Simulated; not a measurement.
# What HF and r²SCAN cost for CH5NSi

CH5NSi has 8 atoms, and is taken here with a charge of −1 and with spin multiplicity 2. A run at the r²SCAN-D4/def2-SVPD level (104 basis functions) needed 3.3 s, on 2 threads of an Arm Neoverse V1.

Neighbour distances include: Si–N 1.63 Å, Si–C 1.80 Å, Si–H 1.49 Å, N–H 1.01 Å. No bond of normal length joins CH4NSi and H, which come within 2.15 Å. Single points, run with an electronic-structure code. Settings: unrestricted. Each run used 2 threads of an Arm Neoverse V1.
- r²SCAN-D4 (def2-SVPD, 104 functions; no search from other starts): 3.3 s; energy −385.01926 hartree
- HF (STO-3G, 24 functions): 0.20 s; energy −379.22582 hartree

No cost ratio is given, since the runs differ in settings.

The r²SCAN-D4/def2-SVPD run was launched with `dft run input.yaml --threads 2 --pin off --max-ram 4350MiB --events-out events.jsonl --progress --plain --runs-dir runs`.

Each time is the wall time of a single run on a host shared with other jobs, which makes it rough. The program was a development build of December 2026, and later builds may differ in speed. Unless noted, its times include a search for a lower state from other starts. The results hold for the settings shown, and need not be converged.
